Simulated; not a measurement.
# Timings for CH3BN2: PBE, CCSD(T) and more

CH3BN2 has 7 atoms, and is taken here with a charge of +1 and with spin multiplicity 2. A run at the CCSD(T)/def2-TZVPP level (166 basis functions) finished in 2.0 min, on 2 threads of an Arm Neoverse V1. Every run below took under five minutes.

Neighbour distances include: C–N 1.30 to 1.41 Å, B–N 1.46 to 1.49 Å, B–C 1.72 Å, N–H 1.02 Å. Single points, computed with an electronic-structure code. Settings: unrestricted. Each run used 2 threads of an Arm Neoverse V1.

| Method | Basis | Energy (hartree) | Correlation energy (hartree) | Wall time | Notes |
| --- | --- | --- | --- | --- | --- |
| PBE-D4 | def2-TZVPP (166 functions) | −173.72260 | – | 4.4 s |  |
| r²SCAN-D4 | def2-TZVPP (166 functions) | −173.83894 | – | 9.0 s |  |
| B3LYP-D4 | def2-TZVPP (166 functions) | −173.94458 | – | 5.5 s |  |
| PBE0-D4 | def2-TZVPP (166 functions) | −173.73139 | – | 4.9 s |  |
| ωB97M-V | def2-TZVPP (166 functions) | −173.87345 | – | 28 s |  |
| B2PLYP | def2-TZVPP (166 functions) | −173.79055 | – | 12 s | 4 frozen orbitals |
| MP2 | def2-QZVPP (318 functions) | −173.55083 | −0.62253 | 31 s | 4 frozen orbitals |
| CCSD(T) | def2-TZVPP (166 functions) | −173.56650 | −0.64599 | 2.0 min | 4 frozen orbitals |

No ratio to PBE-D4/def2-TZVPP is drawn for the higher levels, because of different settings or searches for a lower state. ⟨S²⟩ of the unrestricted determinant reaches 0.90, against 0.75 for a pure spin state.

The CCSD(T)/def2-TZVPP run was launched with `dft run in.yaml --threads 2 --pin off --events-out ev --progress --plain --max-ram 4352MiB`.

Each time is the wall time of a single run on a shared host, where other jobs can slow it. The times of the program are those of a development build of December 2026. Unless noted, its times include a search for a lower state from other starts. The results hold for the settings shown, and need not be converged.
